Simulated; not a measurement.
GaHOF at 6 levels of theory: results, times and hardware

GaHOF has 4 atoms, and is taken here with a charge of −1 and with spin multiplicity 1. A run at the CCSD(T)/def2-TZVPPD level (151 basis functions) took 41 s, on 2 threads of an Arm Neoverse V1.

Neighbour distances: Ga–F 1.89 Å, Ga–O 1.89 Å, O–H 0.96 Å. Single points, run with an electronic-structure code. Settings: def2-TZVPPD (151 functions). Each run used 2 threads of an Arm Neoverse V1.

Method     Energy (hartree)  Correlation energy (hartree)  HOMO–LUMO gap (eV)  Wall time  Notes
PBE-D4     −2100.27586       –                             –                   1.6 s
r²SCAN-D4  −2100.64444       –                             –                   4.2 s
B3LYP-D4   −2100.79443       –                             –                   2.5 s
PBE0-D4    −2100.30253       –                             4.87                2.3 s
ωB97M-V    −2100.58654       –                             –                   8.0 s
CCSD(T)    −2099.07432       −0.76207                      –                   41 s       11 frozen orbitals

With matching settings and hardware, r²SCAN-D4 took about 2.7 times as long as PBE-D4, ωB97M-V about 5.2 times and CCSD(T) about 26 times.

The CCSD(T) run was launched with:
    dft run in.yaml --threads 2 --pin off --events-out ev --progress --plain --max-ram 4352MiB

Times are wall-clock times, each measured once on a shared host, where other jobs can slow it. The times of the program are those of a development build of December 2026. Unless noted, its times include a search for a lower state from other starts. Results belong to these settings; their convergence is not shown here.
